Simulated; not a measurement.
# The cost of calculations on In7

In7 has 7 atoms, and is taken here with a charge of +1 and with spin multiplicity 1. A run at the MP2/def2-SVP level (182 basis functions) needed 4.0 s, on 4 threads of an AMD EPYC 9R45 (Zen 5), building on an earlier run. Every run below took under a minute.

Neighbour distances: In–In 2.92 to 3.41 Å. Single points, run with an electronic-structure code. Settings: no search from other starts; core potential; started from an earlier run. Hardware for each run: 4 threads of an AMD EPYC 9R45 (Zen 5).

| Method | Basis | Energy (hartree) | Correlation energy (hartree) | HOMO–LUMO gap (eV) | Wall time | Notes |
| --- | --- | --- | --- | --- | --- | --- |
| PBE-D4 | def2-TZVP (350 functions) | −1331.02932 | – | 0.62 | 3.9 s | also forces |
| B97M-V | def2-TZVP (350 functions) | −1330.97115 | – | 0.61 | 13 s |  |
| r²SCAN-D4 | def2-TZVP (350 functions) | −1331.45865 | – | 0.79 | 6.0 s |  |
| PBE0-D4 | def2-TZVP (350 functions) | −1330.98123 | – | 1.70 | 11 s |  |
| MP2 | def2-SVP (182 functions) | −1325.00533 | −0.62884 | – | 4.0 s | 28 frozen orbitals |

No ratio to PBE-D4/def2-TZVP is drawn for the higher levels, since the runs differ in settings.

The MP2/def2-SVP run was launched with `dft run in.yaml --threads 4 --pin off --events-out ev --progress --plain --max-ram 4787MiB`.

Times are wall-clock times, each measured once on a shared host, where other jobs can slow it. The program was a development build of December 2026, and later builds may differ in speed. Results belong to these settings; their convergence is not shown here.
